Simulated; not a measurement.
# The cost of calculations on C4H2ClN3

C4H2ClN3 (SMILES N#Cc1cc(Cl)[nH]n1) has 10 atoms, and is taken here as neutral and with spin multiplicity 1. A run at the CCSD(T)/def2-SVP level (126 basis functions) took 37 s, on 2 threads of an Arm Neoverse V1.

Neighbour distances include: C–Cl 1.71 Å, N–N 1.33 Å, C–N 1.16 to 1.36 Å, C–C 1.38 to 1.43 Å. Single points, run with an electronic-structure code. Each one ran with 2 threads of an Arm Neoverse V1.

| Method | Basis | Energy (hartree) | Correlation energy (hartree) | Wall time | Notes |
| --- | --- | --- | --- | --- | --- |
| MP2 | def2-TZVPP (287 functions) | −776.95458 | −1.39265 | 16 s | 12 frozen orbitals |
| CCSD(T) | def2-SVP (126 functions) | −776.23998 | −1.19857 | 37 s | 12 frozen orbitals |

No ratio is drawn from the two times, since the runs differ in settings.

Another geometry was used too. Neighbour distances include: C–Cl 1.70 Å, N–N 1.32 Å, C–N 1.15 to 1.36 Å, C–C 1.37 to 1.42 Å. Single point, run with an electronic-structure code. Settings: def2-SVP (126 functions); no search from other starts. r²SCAN-D4 took 3.6 s on 2 threads of an Arm Neoverse V1. Result: energy −777.45543 hartree, HOMO–LUMO gap 5.06 eV.

The CCSD(T)/def2-SVP run was launched with `dft run input.yaml --threads 2 --pin off --max-ram 5220MiB --events-out events.jsonl --progress --plain --runs-dir runs`.

Each time is the wall time of a single run on a shared host, where other jobs can slow it. The times of the program are those of a development build of December 2026. Unless noted, its times include a search for a lower state from other starts. The results hold for the settings shown, and need not be converged.
